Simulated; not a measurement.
# BaCaI4: results and run times by method

The system is a crystal of composition BaCaI4. A relaxation of cell and atoms at the r²SCAN+rVV10 level (6 atoms, 4×4×6 k mesh) took 2.4 min, on 2 threads of an Arm Neoverse V1.

Starting cell: 6 atoms, space group Cmmm, edges of 7.660, 7.660 and 4.849 Å, angles of 90°, 90° and 89.8°, 47.43 Å³ per atom. Relaxation of cell and atoms, run with an electronic-structure code. Settings: plane waves to 500 eV with PAW; a 4×4×6 k mesh; no spin polarisation. r²SCAN+rVV10 took 2.4 min on 2 threads of an Arm Neoverse V1. Result: relaxed volume 48.32 Å³/atom, gap 3.69 eV.

Starting cell: 6 atoms, edges of 7.573, 7.641 and 4.882 Å, angles of 90.5°, 90.2° and 89.2°, 47.07 Å³ per atom. Relaxation of cell and atoms, computed with an electronic-structure code. Further output: fields on a grid. Settings: plane waves to 420 eV with PAW; a 2×2×4 k mesh; no spin polarisation. PBEsol took 1.8 min on 2 threads of an Arm Neoverse V1. Result: relaxed volume 45.60 Å³/atom, gap 3.32 eV.

The r²SCAN+rVV10 run was launched with `dft run input.yaml --threads 2 --pin off --max-ram 2211MiB --backend cpu --events-out ev --progress --plain --runs-dir out`.

Times are wall-clock times, each measured once on a shared host, where other jobs can slow it. The times of the program are those of a development build of December 2026. Gaps are read on the k mesh, which can miss the band edges. The results hold for the settings shown, and need not be converged.
